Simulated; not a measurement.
How long does r²SCAN take for AgZn3?

The system is a crystal of composition AgZn3. A relaxation of cell and atoms at the r²SCAN level (4 atoms, 18×18×6 k mesh) needed 5.9 min, on 1 thread of an Arm Neoverse V1. Every run below took under ten minutes.

Starting cell: 4 atoms, space group P-6m2, edges of 2.892, 2.892 and 8.639 Å, angles of 90°, 90° and 120°, 15.65 Å³ per atom. Relaxations of cell and atoms, run with an electronic-structure code. Settings: an 18×18×6 k mesh; no spin polarisation. Each run used 1 thread of an Arm Neoverse V1.

Method      Basis        Relaxed volume (Å³/atom)  Gap (eV)  Wall time
PBE-D3(BJ)  PAW, 420 eV  14.84                     none      3.1 min
r²SCAN      PAW, 500 eV  14.99                     none      5.9 min

No ratio is drawn from the two times, since the runs differ in settings.

The r²SCAN run was launched with:
    dft run input.yaml --threads 1 --pin off --max-ram 2560MiB --backend cpu --events-out ev --progress --plain --runs-dir out

Times are wall-clock times, each measured once on a host shared with other jobs, which makes it rough. The program was a development build of December 2026, and later builds may differ in speed. The results hold for the settings shown, and need not be converged.
